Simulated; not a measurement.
What HF and r²SCAN cost for C6H4BrN

C6H4BrN (SMILES C#Cn1ccc(Br)c1) has 12 atoms, and is taken here as neutral and with spin multiplicity 1. A run at the r²SCAN-D4/def2-SVP level (150 basis functions) needed 3.6 s, on 2 threads of an Arm Neoverse V2. Every run below took under ten seconds.

Neighbour distances: C–Br 1.89 Å, C–N 1.34 to 1.37 Å, C–C 1.20 to 1.41 Å, C–H 1.05 to 1.07 Å. Single points, run with an electronic-structure code. Hardware for each run: 2 threads of an Arm Neoverse V2.

Method     Basis                     Energy (hartree)  HOMO–LUMO gap (eV)  Wall time  Notes
r²SCAN-D4  def2-SVP (150 functions)  −2859.15686       4.65                3.6 s      no search from other starts
HF         STO-3G (57 functions)     −2825.03487       –                   0.44 s

No cost ratio is given, since the runs differ in settings.

The r²SCAN-D4/def2-SVP run was launched with:
    dft run input.yaml --threads 2 --pin off --max-ram 5220MiB --events-out events.jsonl --progress --plain --runs-dir runs

Each time is the wall time of a single run on a shared host, where other jobs can slow it. The times of the program are those of a development build of December 2026. Unless noted, its times include a search for a lower state from other starts. Results belong to these settings; their convergence is not shown here.
